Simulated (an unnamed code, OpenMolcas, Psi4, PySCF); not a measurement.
# How long does CCSD(T) take for HOI?

HOI (SMILES OI) has 3 atoms, and is taken here as neutral and with spin multiplicity 1. A run at the CCSD(T)/def2-TZVPPD level (116 basis functions) took 13 s in the unnamed code, on 2 threads of an Intel Xeon 6975P-C (Granite Rapids).

Neighbour distances: O–I 1.96 Å, O–H 0.96 Å. Single points, run with the unnamed code.

| Method | Basis | Energy (hartree) | Correlation energy (hartree) | Wall time | Hardware | Notes |
| --- | --- | --- | --- | --- | --- | --- |
| BLYP | STO-3G (33 functions) | −6927.38578 | – | 1.4 s | 1 thread, Arm Neoverse V1 |  |
| PBE | STO-3G (33 functions) | −6926.83305 | – | 1.3 s | 1 thread, Arm Neoverse V1 |  |
| r²SCAN | STO-3G (33 functions) | −6927.70791 | – | 3.6 s | 1 thread, Arm Neoverse V1 |  |
| HF | STO-3G (33 functions) | −6925.05658 | – | 0.30 s | 1 thread, Arm Neoverse V1 |  |
| HSE06 | STO-3G (33 functions) | −6927.22274 | – | 1.7 s | 1 thread, Arm Neoverse V1 |  |
| PBE0 | STO-3G (33 functions) | −6927.19983 | – | 1.4 s | 1 thread, Arm Neoverse V1 |  |
| ωB97M-V | STO-3G (33 functions) | −6927.66652 | – | 19 s | 1 thread, Arm Neoverse V1 |  |
| B2PLYP | STO-3G (33 functions) | −6926.94832 | – | 2.1 s | 1 thread, Arm Neoverse V1 | 19 frozen orbitals |
| MP2 | STO-3G (33 functions) | −6925.10463 | −0.04805 | 0.34 s | 1 thread, Arm Neoverse V1 | 19 frozen orbitals |
| RPA@PBE | STO-3G (33 functions) | −6925.16263 | −0.10925 | 2.0 s | 1 thread, Arm Neoverse V1 | 19 frozen orbitals |
| CCSD(T) | STO-3G (33 functions) | −6925.12163 | −0.06505 | 0.50 s | 1 thread, Arm Neoverse V1 | 19 frozen orbitals |
| CCSD(T) | def2-TZVPPD (116 functions) | −372.84120 | −0.74210 | 13 s | 2 threads, Intel Xeon 6975P-C (Granite Rapids) | 5 frozen orbitals; core potential |
| CCSDT | STO-3G (33 functions) | −6925.12169 | −0.06512 | 0.54 s | 1 thread, Arm Neoverse V1 | 19 frozen orbitals |
| CCSDT(Q) | STO-3G (33 functions) | −6925.12175 | −0.06518 | 0.60 s | 1 thread, Arm Neoverse V1 | 19 frozen orbitals |
| CCSDTQ | STO-3G (33 functions) | −6925.12178 | −0.06521 | 12 s | 1 thread, Arm Neoverse V1 | 19 frozen orbitals |
| full CI | STO-3G (33 functions) | −6925.12178 | – | 0.58 s | 1 thread, Arm Neoverse V1 | 19 frozen orbitals |

On like hardware and at like settings, r²SCAN/STO-3G took about 2.8 times as long as PBE/STO-3G, ωB97M-V/STO-3G about 14 times and B2PLYP/STO-3G about 1.6 times. No ratio to PBE/STO-3G is drawn for some of the others, because of different hardware or settings or a very short run. CCSDTQ/STO-3G lies 0.15 millihartree below CCSD(T)/STO-3G.

Another geometry was used too. Neighbour distances: O–I 1.97 Å, O–H 0.96 Å. Single points, run with Psi4 1.11. Settings: def2-TZVPP (95 functions); core potential. Each run used 1 thread of an Intel Xeon at 2.5 GHz (Skylake/Cascade Lake).

| Method | Energy (hartree) | Correlation energy (hartree) | HOMO–LUMO gap (eV) | Dipole (D) | Notes |
| --- | --- | --- | --- | --- | --- |
| revPBE | −373.55452 | – | 2.45 | 1.37 | also forces |
| r²SCAN | −373.61014 | – | 2.85 | 1.42 | also forces |
| HF | −372.09735 | – | 11.12 | 1.63 | also forces |
| B3LYP | −373.63062 | – | 4.18 | 1.47 | also forces |
| DSD-PBEP86 | −373.11505 | – | – | – | 5 frozen orbitals; density fitting for correlation |
| MP2 | −372.84102 | −0.74368 | – | – | 5 frozen orbitals |
| MP3 | −372.80482 | −0.70748 | – | – | 5 frozen orbitals |
| CCSD(T) | −372.83564 | −0.73830 | – | – | 5 frozen orbitals |

MP2 gives 101 % of the correlation energy of CCSD(T).

Neighbour distances: O–I 1.96 Å, O–H 0.96 Å. Single points, computed with PySCF 2.14.0. Settings: def2-TZVPP (95 functions); core potential. Each run used 1 thread of an Arm Neoverse V2.

| Method | Energy (hartree) | Correlation energy (hartree) | HOMO–LUMO gap (eV) | Dipole (D) | Notes |
| --- | --- | --- | --- | --- | --- |
| PBE | −373.44555 | – | 2.44 | 1.37 |  |
| r²SCAN | −373.61009 | – | 2.88 | 1.40 |  |
| PBE0 | −373.46455 | – | 4.71 | 1.44 |  |
| B2PLYP | −373.31795 | – | – | – | 5 frozen orbitals |
| CCSD(T) | −372.83538 | −0.73747 | – | – | 5 frozen orbitals |

Neighbour distances: O–I 1.97 Å, O–H 0.96 Å. Single points, run with OpenMolcas 26.06. Settings: core potential.

| Method | Basis | Energy (hartree) | Correlation energy (hartree) | HOMO–LUMO gap (eV) | Dipole (D) | Hardware | Notes |
| --- | --- | --- | --- | --- | --- | --- | --- |
| PBE | def2-TZVPP (95 functions) | −373.44601 | – | 2.41 | 1.39 | 1 thread, Arm Neoverse N1 | also forces |
| r²SCAN | def2-TZVPP (95 functions) | −373.61038 | – | 2.85 | 1.42 | 1 thread, Arm Neoverse N1 | also forces |
| HF | def2-TZVPP (95 functions) | −372.09735 | – | 11.12 | 1.63 | 1 thread, Arm Neoverse N1 | also forces |
| B3LYP | def2-TZVPP (95 functions) | −373.63062 | – | 4.18 | 1.47 | 1 thread, Arm Neoverse N1 | also forces |
| B2PLYP | def2-TZVPP (95 functions) | −373.31819 | – | – | – | 1 thread, Arm Neoverse N1 | 5 frozen orbitals |
| MP2 | def2-TZVPP (95 functions) | −372.84102 | −0.74368 | – | – | 1 thread, Arm Neoverse N1 | 5 frozen orbitals |
| CCSD(T) | def2-TZVP (87 functions) | −372.83003 | −0.73444 | – | – | 1 thread, Arm Neoverse V1 | 5 frozen orbitals |

The CCSD(T)/def2-TZVPPD run was launched with `dft run input.yaml --threads 2 --pin off --max-ram 5400MiB --backend cpu --events-out ev --progress --plain --runs-dir out`.

Times are wall-clock times, each measured once on a host shared with other jobs, which makes it rough. The times of the unnamed code are those of a development build of December 2026. Unless noted, its times include a search for a lower state from other starts. The results hold for the settings shown, and need not be converged.
